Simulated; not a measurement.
# What PBE and r²SCAN cost for LuRh3B

The system is a crystal of composition LuRh3B. A run at the r²SCAN level (10 atoms, 6×6×6 k mesh) needed 32 s, on 1 thread of an Intel Xeon Platinum 8559C (Emerald Rapids). Every run below took under five minutes.

Cell: 10 atoms, space group P6_3/mmc, edges of 5.779, 5.779 and 5.033 Å, angles of 90°, 90° and 120°, 14.56 Å³ per atom. Single points with forces and stress, run with an electronic-structure code. Settings: a 6×6×6 k mesh; no spin polarisation. Each run used 1 thread of an Intel Xeon Platinum 8559C (Emerald Rapids).

| Method | Basis | Gap (eV) | Pressure (GPa) | Largest force (eV/Å) | Wall time | Notes |
| --- | --- | --- | --- | --- | --- | --- |
| PBE | PAW, 420 eV | none | 0.0 | 0.003 | 2.4 min | also bands on a path, DOS, Bader charges, populations and fields on a grid |
| r²SCAN | PAW, 500 eV | none | −4.3 | 0.116 | 32 s |  |

No ratio is drawn from the two times, since the runs differ in settings.

The r²SCAN run was launched with `dft run input.yaml --threads 1 --pin off --max-ram 2560MiB --backend cpu --events-out ev --progress --plain --runs-dir out`.

Times are wall-clock times, each measured once on a host shared with other jobs, which makes it rough. The program was a development build of December 2026, and later builds may differ in speed. The results hold for the settings shown, and need not be converged.
